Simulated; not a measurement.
# NbHO3: results and run times by method

NbHO3 has 5 atoms, and is taken here as neutral and with spin multiplicity 3, which need not be its ground state. A run at the PBE0-D4/def2-TZVP level (139 basis functions) took 5.0 s, on 2 threads of an Arm Neoverse V2. Every run below took under ten seconds.

Neighbour distances: Nb–O 1.72 to 1.93 Å, O–H 0.96 Å. Single points, computed with an electronic-structure code. Settings: def2-TZVP (139 functions); unrestricted; no search from other starts; core potential. Hardware for each run: 2 threads of an Arm Neoverse V2.
- PBE-D4 (started from an earlier run): 2.9 s; energy −283.20731 hartree
- r²SCAN-D4 (started from an earlier run): 6.5 s; energy −283.32958 hartree
- PBE0-D4: 5.0 s; energy −283.14000 hartree

No ratio to PBE-D4 is drawn for r²SCAN-D4 or PBE0-D4, because of different settings or a start from an earlier run.

The PBE0-D4 run was launched with `dft run in.yaml --threads 2 --pin off --events-out ev --progress --plain --max-ram 4352MiB`.

Each time is the wall time of a single run on a shared host, where other jobs can slow it. The program was a development build of December 2026, and later builds may differ in speed. Results belong to these settings; their convergence is not shown here.
